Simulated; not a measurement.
# The cost of calculations on SiPH7O

SiPH7O has 10 atoms, and is taken here as neutral and with spin multiplicity 1. A run at the CCSD(T)/def2-TZVPP level (213 basis functions) needed 42 s, on 4 threads of an Arm Neoverse V1. Every run below took under a minute.

Neighbour distances include: Si–P 2.28 Å, Si–O 1.61 Å, P–H 1.40 to 1.45 Å, Si–H 1.48 Å. No bond of normal length joins SiPH6O and H, which come within 1.41 Å. The geometry comes from a search for a transition state. Single points, computed with an electronic-structure code. Each one ran with 4 threads of an Arm Neoverse V1.

| Method | Basis | Energy (hartree) | Correlation energy (hartree) | HOMO–LUMO gap (eV) | Wall time | Notes |
| --- | --- | --- | --- | --- | --- | --- |
| BLYP-D4 | def2-TZVPP (213 functions) | −710.23737 | – | – | 1.5 s |  |
| PBE-D4 | def2-TZVPP (213 functions) | −709.86105 | – | – | 1.5 s |  |
| B97M-V | def2-TZVPP (213 functions) | −710.06625 | – | – | 7.0 s |  |
| r²SCAN-D4 | def2-TZVPP (213 functions) | −710.16129 | – | – | 3.2 s |  |
| HF | STO-3G (30 functions) | −700.14883 | – | – | 0.10 s |  |
| B3LYP-D4 | def2-TZVPP (213 functions) | −710.31141 | – | – | 1.8 s |  |
| PBE0-D4 | def2-TZVPP (213 functions) | −709.91727 | – | 4.98 | 2.1 s |  |
| ωB97M-V | def2-TZVPP (213 functions) | −710.15247 | – | – | 6.0 s |  |
| B2PLYP | def2-TZVPP (213 functions) | −709.94240 | – | – | 3.6 s | 11 frozen orbitals |
| MP2 | def2-QZVPP (407 functions) | −709.20086 | −0.61963 | – | 13 s | 11 frozen orbitals |
| RPA@PBE | def2-TZVPP (213 functions) | −709.51736 | −1.01719 | – | 3.2 s | 11 frozen orbitals |
| CCSD(T) | def2-TZVPP (213 functions) | −709.20370 | −0.64662 | – | 42 s | 11 frozen orbitals |

On like hardware and at like settings, B2PLYP/def2-TZVPP took about 2.5 times as long as PBE-D4/def2-TZVPP, RPA@PBE/def2-TZVPP about 2.2 times and CCSD(T)/def2-TZVPP about 29 times. No ratio to PBE-D4/def2-TZVPP is drawn for MP2/def2-QZVPP, since the runs differ in settings.

The CCSD(T)/def2-TZVPP run was launched with `dft run in.yaml --threads 4 --pin off --events-out ev --progress --plain --max-ram 9574MiB`.

Each time is the wall time of a single run on a shared host, where other jobs can slow it. The times of the program are those of a development build of December 2026. Unless noted, its times include a search for a lower state from other starts. The results hold for the settings shown, and need not be converged.
